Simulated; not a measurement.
# What PBE and CCSD(T) cost for C2H2BO

C2H2BO has 6 atoms, and is taken here as neutral and with spin multiplicity 2. A run at the CCSD(T)/def2-TZVPP level (152 basis functions) finished in 26 s, on 2 threads of an AMD EPYC 9B45 (Zen 5). Every run below took under a minute.

Neighbour distances: C–O 1.37 Å, B–O 1.29 Å, C–C 1.30 Å, C–H 1.08 to 1.09 Å. Single points, computed with an electronic-structure code. Settings: def2-TZVPP (152 functions); unrestricted. Hardware for each run: 2 threads of an AMD EPYC 9B45 (Zen 5).

| Method | Energy (hartree) | Correlation energy (hartree) | Wall time | Notes |
| --- | --- | --- | --- | --- |
| PBE-D4 | −177.17321 | – | 1.1 s |  |
| r²SCAN-D4 | −177.29231 | – | 2.7 s |  |
| B3LYP-D4 | −177.40718 | – | 1.2 s |  |
| PBE0-D4 | −177.18086 | – | 1.7 s |  |
| ωB97M-V | −177.33331 | – | 3.1 s |  |
| CCSD(T) | −177.02472 | −0.63380 | 26 s | 4 frozen orbitals |

No ratio to PBE-D4 is drawn for the higher levels, because of different settings or searches for a lower state. ⟨S²⟩ of the unrestricted determinant reaches 0.94, against 0.75 for a pure spin state.

The CCSD(T) run was launched with `dft run in.yaml --threads 2 --pin off --events-out ev --progress --plain --max-ram 4352MiB`.

Each time is the wall time of a single run on a shared host, where other jobs can slow it. The times of the program are those of a development build of December 2026. Unless noted, its times include a search for a lower state from other starts. The results hold for the settings shown, and need not be converged.
